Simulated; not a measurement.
# How long does PBE0 take for CFGaO2?

CFGaO2 (SMILES F[C]12[O][Ga]1[O]2) has 5 atoms, and is taken here as neutral and with spin multiplicity 3, which need not be its ground state. A run at the PBE0/def2-TZVPD level (211 basis functions) took 48 s, on 1 thread of an Intel Xeon at 2.5 GHz (Skylake/Cascade Lake). Every run below took under a minute.

Neighbour distances: Ga–O 1.89 Å, Ga–C 2.24 Å, C–F 1.36 Å, C–O 1.36 Å. Single points, computed with an electronic-structure code. Settings: unrestricted. Each run used 1 thread of an Intel Xeon at 2.5 GHz (Skylake/Cascade Lake).
- r²SCAN-D4 (def2-SVP, 88 functions; no search from other starts): 12 s; energy −2212.57742 hartree
- HF (STO-3G, 38 functions): 32 s; energy −2184.10470 hartree

No cost ratio is given, since the runs differ in settings. A busy host probably lengthened the runs of r²SCAN-D4/def2-SVP and HF/STO-3G.

Another geometry was used too. Neighbour distances: Ga–O 2.16 Å, Ga–C 2.44 Å, C–F 1.32 Å, C–O 1.25 Å. Single point, computed with an electronic-structure code. Settings: def2-TZVPD (211 functions); unrestricted. PBE0 took 48 s on 1 thread of an Intel Xeon at 2.5 GHz (Skylake/Cascade Lake). Result: energy −2212.77342 hartree.

The PBE0/def2-TZVPD run was launched with `dft run input.yaml --threads 1 --pin off --max-ram 2610MiB --events-out events.jsonl --progress --plain --runs-dir runs`.

Times are wall-clock times, each measured once on a host shared with other jobs, which makes it rough. The program was a development build of December 2026, and later builds may differ in speed. Unless noted, its times include a search for a lower state from other starts. Results belong to these settings; their convergence is not shown here.
